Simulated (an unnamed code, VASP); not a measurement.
# Timings for Cs2CrF6: PBE and r²SCAN

The system is a crystal of composition Cs2CrF6. A run at the r²SCAN level (9 atoms, 7×7×7 k mesh) took 14 min in VASP, with 1 MPI rank on an AMD EPYC (Zen 5).

Starting cell: 9 atoms, space group Fm-3m, edges of 6.380 Å, angles of 60°, 20.40 Å³ per atom. Relaxation of cell and atoms, computed with the unnamed code. Further output: populations. Settings: plane waves to 420 eV with PAW; a 4×4×4 k mesh; spin-polarised; PBE. Result: relaxed volume 21.14 Å³/atom, no gap, net moment 2.00 μB.

Another cell: 9 atoms, space group Fm-3m, edges of 6.426 Å, angles of 60°, 20.84 Å³ per atom. Single point with forces and stress, run with VASP 6.6.1. Settings: plane waves to 660 eV with PAW (Cr_pv, Cs_sv, F); a 7×7×7 k mesh; no spin polarisation. r²SCAN took 14 min with 1 MPI rank on an AMD EPYC (Zen 5). Result: no gap, pressure 7.0 GPa, largest force 2.806 eV/Å.

The forces show that the atoms are well away from equilibrium. The time of r²SCAN includes a first step with PBE, which took 3.4 min.

Each step of the r²SCAN run was launched with `mpirun -np 1 vasp_std > vasp.out`.

Times are wall-clock times, each measured once on a shared host, where other jobs can slow it. The unnamed code was a development build of December 2026. Results belong to these settings; their convergence is not shown here.
